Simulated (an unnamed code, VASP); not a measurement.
# How long does r²SCAN take for CsAsH4?

The system is a crystal of composition CsAsH4. A relaxation of cell and atoms at the r²SCAN+rVV10 level (6 atoms, 6×6×4 k mesh) finished in 13 min in VASP, with 1 MPI rank on an Intel Xeon.

Starting cell: 6 atoms, space group P4/mmm, edges of 3.614, 3.614 and 6.190 Å, angles of 90°, 13.48 Å³ per atom. Relaxation of cell and atoms, computed with VASP 6.6.1. Settings: plane waves to 550 eV with PAW (As, Cs_sv, H); a 6×6×4 k mesh; no spin polarisation. r²SCAN+rVV10 took 13 min with 1 MPI rank on an Intel Xeon. Result: relaxed volume 13.56 Å³/atom, no gap.

The time of r²SCAN+rVV10 includes a first relaxation with PBE, which took 94 s.

Starting cell: 6 atoms, space group P4/mmm, edges of 4.019, 4.019 and 6.913 Å, angles of 90°, 18.61 Å³ per atom. Relaxation of cell and atoms, computed with the unnamed code. Settings: plane waves to 420 eV with PAW; a 6×6×4 k mesh; no spin polarisation; PBEsol. Result: relaxed volume 13.23 Å³/atom, no gap.

Each step of the r²SCAN+rVV10 run was launched with `mpirun -np 1 vasp_std > vasp.out`.

Each time is the wall time of a single run on a host shared with other jobs, which makes it rough. The results hold for the settings shown, and need not be converged.
